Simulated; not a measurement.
# How long does r²SCAN take for Si2NH8S?

Si2NH8S (SMILES [SiH3][NH+]([SiH3])S) has 12 atoms, and is taken here with a charge of +1 and with spin multiplicity 1. A run at the r²SCAN-D4/def2-SVP level (108 basis functions) needed 1.9 s, on 2 threads of an Arm Neoverse V2. Every run below took under ten seconds.

Neighbour distances include: N–S 1.79 Å, Si–N 1.89 Å, S–H 1.34 Å, Si–H 1.45 to 1.46 Å. Single points, computed with an electronic-structure code. Each run used 2 threads of an Arm Neoverse V2.

| Method | Basis | Energy (hartree) | Wall time | Notes |
| --- | --- | --- | --- | --- |
| r²SCAN-D4 | def2-SVP (108 functions) | −1036.00729 | 1.9 s | no search from other starts |
| HF | STO-3G (40 functions) | −1022.66939 | 0.14 s |  |

No cost ratio is given, since the runs differ in settings.

The r²SCAN-D4/def2-SVP run was launched with `dft run input.yaml --threads 2 --pin off --max-ram 4350MiB --events-out events.jsonl --progress --plain --runs-dir runs`.

Times are wall-clock times, each measured once on a shared host, where other jobs can slow it. The times of the program are those of a development build of December 2026. Unless noted, its times include a search for a lower state from other starts. Results belong to these settings; their convergence is not shown here.
